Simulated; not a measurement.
# GaGeSiH7 at 11 levels of theory: results, times and hardware

GaGeSiH7 (SMILES [SiH3][GeH2][GaH2]) has 10 atoms, and is taken here as neutral and with spin multiplicity 1. A run at the CCSD(T)/def2-TZVPP level (236 basis functions) needed 3.5 s, on one NVIDIA H100 GPU and 2 threads of an AMD EPYC 7R13 (Zen 3). Every run below took under a minute.

Neighbour distances include: Ga–Ge 2.44 Å, Ge–Si 2.38 Å, Ge–H 1.54 Å, Ga–H 1.57 Å. Single points, computed with an electronic-structure code.

| Method | Basis | Energy (hartree) | Correlation energy (hartree) | HOMO–LUMO gap (eV) | Dipole (D) | Wall time | Hardware | Notes |
| --- | --- | --- | --- | --- | --- | --- | --- | --- |
| BLYP-D4 | def2-TZVPP (236 functions) | −4295.67304 | – | 3.40 | – | 2.7 s | 2 threads, AMD EPYC 7R13 (Zen 3) |  |
| revPBE-D4 | def2-TZVPP (236 functions) | −4295.21042 | – | 3.55 | – | 2.7 s | 2 threads, AMD EPYC 7R13 (Zen 3) |  |
| B97M-V | def2-TZVPP (236 functions) | −4294.72610 | – | 3.81 | – | 11 s | 2 threads, AMD EPYC 7R13 (Zen 3) |  |
| r²SCAN-D4 | def2-TZVPP (236 functions) | −4295.50452 | – | 3.95 | 0.17 | 5.5 s | 2 threads, AMD EPYC 7R13 (Zen 3) | also forces |
| HSE06-D4 | def2-TZVPP (236 functions) | −4294.90761 | – | 4.50 | – | 5.5 s | 2 threads, AMD EPYC 7R13 (Zen 3) |  |
| LC-ωPBE | def2-TZVPP (236 functions) | −4294.94331 | – | 9.76 | – | 3.4 s | 2 threads, AMD EPYC 7R13 (Zen 3) |  |
| PBE0-D4 | def2-TZVPP (236 functions) | −4294.91574 | – | 5.25 | – | 4.8 s | 2 threads, AMD EPYC 7R13 (Zen 3) |  |
| B2PLYP | def2-TZVPP (236 functions) | −4294.68633 | – | – | – | 8.0 s | 2 threads, AMD EPYC 7R13 (Zen 3) | 23 frozen orbitals |
| MP2 | def2-QZVPP (458 functions) | −4292.86086 | −1.14746 | – | – | 4.6 s | 1 × NVIDIA H100 + 2 threads, AMD EPYC 7R13 (Zen 3) | 23 frozen orbitals |
| RPA@PBE | def2-TZVPP (236 functions) | −4292.62749 | −1.08068 | – | – | 6.0 s | 2 threads, AMD EPYC 7R13 (Zen 3) | 23 frozen orbitals |
| CCSD(T) | def2-TZVPP (236 functions) | −4292.31289 | −0.69098 | – | – | 3.5 s | 1 × NVIDIA H100 + 2 threads, AMD EPYC 7R13 (Zen 3) | 23 frozen orbitals |

On like hardware and at like settings, PBE0-D4/def2-TZVPP took about 1.8 times as long as BLYP-D4/def2-TZVPP, B2PLYP/def2-TZVPP about 3.0 times and RPA@PBE/def2-TZVPP about 2.3 times. No ratio to BLYP-D4/def2-TZVPP is drawn for r²SCAN-D4/def2-TZVPP, MP2/def2-QZVPP or CCSD(T)/def2-TZVPP, since the runs differ in hardware or settings.

The CCSD(T)/def2-TZVPP run was launched with `dft run in.yaml --threads 2 --pin off --events-out ev --progress --plain --max-ram 31744MiB --backend cuda --devices 0, --max-vram 18GiB`.

Times are wall-clock times, each measured once on a host shared with other jobs, which makes it rough. Other jobs may have used the GPU too. The program was a development build of December 2026, and later builds may differ in speed. Unless noted, its times include a search for a lower state from other starts. Results belong to these settings; their convergence is not shown here.
